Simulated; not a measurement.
# What LDA and CCSD(T) cost for Si3H8O2

Si3H8O2 (SMILES [SiH3]O[SiH2]O[SiH3]) has 13 atoms, and is taken here as neutral and with spin multiplicity 1. A run at the CCSD(T)/def2-TZVPP level (300 basis functions) needed 6.0 min, on 4 threads of an Arm Neoverse V1. Every run below took under ten minutes.

Neighbour distances: Si–O 1.63 to 1.64 Å, Si–H 1.48 to 1.49 Å. Single points, computed with an electronic-structure code. Hardware for each run: 4 threads of an Arm Neoverse V1.

| Method | Basis | Energy (hartree) | Correlation energy (hartree) | HOMO–LUMO gap (eV) | Dipole (D) | Wall time | Notes |
| --- | --- | --- | --- | --- | --- | --- | --- |
| LDA | def2-TZVPP (300 functions) | −1019.37408 | – | 6.03 | – | 2.1 s |  |
| BLYP-D4 | def2-TZVPP (300 functions) | −1023.97836 | – | 6.36 | – | 3.5 s |  |
| B97M-V | def2-TZVPP (300 functions) | −1023.73584 | – | 6.87 | – | 15 s |  |
| r²SCAN-D4 | def2-TZVPP (300 functions) | −1023.84981 | – | 7.03 | 0.23 | 8.0 s | also forces |
| HSE06-D4 | def2-TZVPP (300 functions) | −1023.44391 | – | 7.78 | – | 6.0 s |  |
| LC-ωPBE | def2-TZVPP (300 functions) | −1023.64389 | – | 13.47 | – | 3.9 s |  |
| PBE0-D4 | def2-TZVPP (300 functions) | −1023.47183 | – | 8.55 | – | 6.0 s |  |
| PBE-QIDH | def2-TZVPP (300 functions) | −1023.19980 | – | – | – | 9.0 s | 17 frozen orbitals |
| MP2 | def2-QZVPP (564 functions) | −1022.42716 | −0.90558 | – | – | 39 s | 17 frozen orbitals |
| RPA@PBE | def2-TZVPP (300 functions) | −1022.85857 | −1.45169 | – | – | 8.0 s | 17 frozen orbitals |
| CCSD(T) | def2-TZVPP (300 functions) | −1022.41029 | −0.92555 | – | – | 6.0 min | 17 frozen orbitals |

At the same numerical settings on the same kind of machine, PBE-QIDH/def2-TZVPP took about 4.3 times as long as LDA/def2-TZVPP, RPA@PBE/def2-TZVPP about 3.8 times and CCSD(T)/def2-TZVPP about 170 times. No ratio to LDA/def2-TZVPP is drawn for r²SCAN-D4/def2-TZVPP or MP2/def2-QZVPP, since the runs differ in settings.

The CCSD(T)/def2-TZVPP run was launched with `dft run in.yaml --threads 4 --pin off --events-out ev --progress --plain --max-ram 10444MiB`.

Times are wall-clock times, each measured once on a shared host, where other jobs can slow it. The times of the program are those of a development build of December 2026. Unless noted, its times include a search for a lower state from other starts. The results hold for the settings shown, and need not be converged.
